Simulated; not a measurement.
# CH5AlGeSi: results and run times by method

CH5AlGeSi has 9 atoms, and is taken here as neutral and with spin multiplicity 1. A run at the CCSD(T)/def2-SVP level (107 basis functions) needed 15 s, on 2 threads of an Intel Xeon at 2.5 GHz (Skylake/Cascade Lake). Every run below took under a minute.

Neighbour distances include: Ge–Si 2.33 Å, Al–Ge 2.88 Å, Al–Si 2.25 Å, Si–C 1.89 Å. Single points, computed with an electronic-structure code. Each one ran with 2 threads of an Intel Xeon at 2.5 GHz (Skylake/Cascade Lake).
- MP2 (def2-TZVPP, 233 functions; 20 frozen orbitals): 18 s; energy −2647.58837 hartree, correlation energy −0.61389 hartree
- CCSD(T) (def2-SVP, 107 functions; 20 frozen orbitals): 15 s; energy −2647.06552 hartree, correlation energy −0.58411 hartree

No cost ratio is given, since the runs differ in settings.

The CCSD(T)/def2-SVP run was launched with `dft run input.yaml --threads 2 --pin off --max-ram 4350MiB --events-out events.jsonl --progress --plain --runs-dir runs`.

Each time is the wall time of a single run on a shared host, where other jobs can slow it. The times of the program are those of a development build of December 2026. Unless noted, its times include a search for a lower state from other starts. The results hold for the settings shown, and need not be converged.
